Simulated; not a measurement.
# Al4O6: results and run times by method

Al4O6 has 10 atoms, and is taken here as neutral and with spin multiplicity 3, which need not be its ground state. A run at the PBE0-D4/def2-TZVP level (334 basis functions) needed 80 s, on 4 threads of an Arm Neoverse V2. Every run below took under five minutes.

Neighbour distances: Al–Al 2.68 Å, Al–O 1.74 Å. Single points, computed with an electronic-structure code. Settings: def2-TZVP (334 functions); unrestricted; no search from other starts. Each run used 4 threads of an Arm Neoverse V2.
- PBE-D4 (started from an earlier run): 21 s; energy −1420.75152 hartree
- r²SCAN-D4 (started from an earlier run): 76 s; energy −1421.43431 hartree
- PBE0-D4: 80 s; energy −1420.77997 hartree

No ratio to PBE-D4 is drawn for r²SCAN-D4 or PBE0-D4, because of different settings or a start from an earlier run.

The PBE0-D4 run was launched with `dft run in.yaml --threads 4 --pin off --events-out ev --progress --plain --max-ram 8704MiB`.

Each time is the wall time of a single run on a shared host, where other jobs can slow it. The program was a development build of December 2026, and later builds may differ in speed. The results hold for the settings shown, and need not be converged.
